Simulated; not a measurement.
The cost of calculations on B7H6Br

B7H6Br has 14 atoms, and is taken here with a charge of −2 and with spin multiplicity 1. A run at the RPA@PBE/def2-SVPD level (229 basis functions) finished in 15 s, on 4 threads of an Arm Neoverse V1, building on an earlier run. Every run below took under a minute.

Neighbour distances: B–Br 2.12 Å, B–B 1.67 to 1.82 Å, B–H 1.22 Å. Single points, run with an electronic-structure code. Settings: no search from other starts; started from an earlier run. Each run used 4 threads of an Arm Neoverse V1.

Method     Basis                       Energy (hartree)  Correlation energy (hartree)  HOMO–LUMO gap (eV)  Wall time  Notes
PBE-D4     def2-TZVPD (370 functions)  −2751.19896       –                             2.11                11 s       also forces
r²SCAN-D4  def2-TZVPD (370 functions)  −2751.73410       –                             2.69                16 s
B3LYP-D4   def2-TZVPD (370 functions)  −2751.92012       –                             3.13                16 s
BHLYP-D4   def2-TZVPD (370 functions)  −2751.74252       –                             4.64                18 s
PBE0-D4    def2-TZVPD (370 functions)  −2751.33576       –                             3.48                19 s
B2PLYP     def2-TZVPD (370 functions)  −2751.26115       –                             –                   32 s       16 frozen orbitals
MP2        def2-SVPD (229 functions)   −2749.19385       −0.96511                      –                   6.5 s      16 frozen orbitals
RPA@PBE    def2-SVPD (229 functions)   −2749.69360       −1.51574                      –                   15 s       16 frozen orbitals

No ratio to PBE-D4/def2-TZVPD is drawn for the higher levels, since the runs differ in settings. The highest filled level lies above zero in at least one run, where the extra charge is then held only by the finite basis.

The RPA@PBE/def2-SVPD run was launched with:
    dft run in.yaml --threads 4 --pin off --events-out ev --progress --plain --max-ram 4787MiB

Times are wall-clock times, each measured once on a host shared with other jobs, which makes it rough. The times of the program are those of a development build of December 2026. Results belong to these settings; their convergence is not shown here.
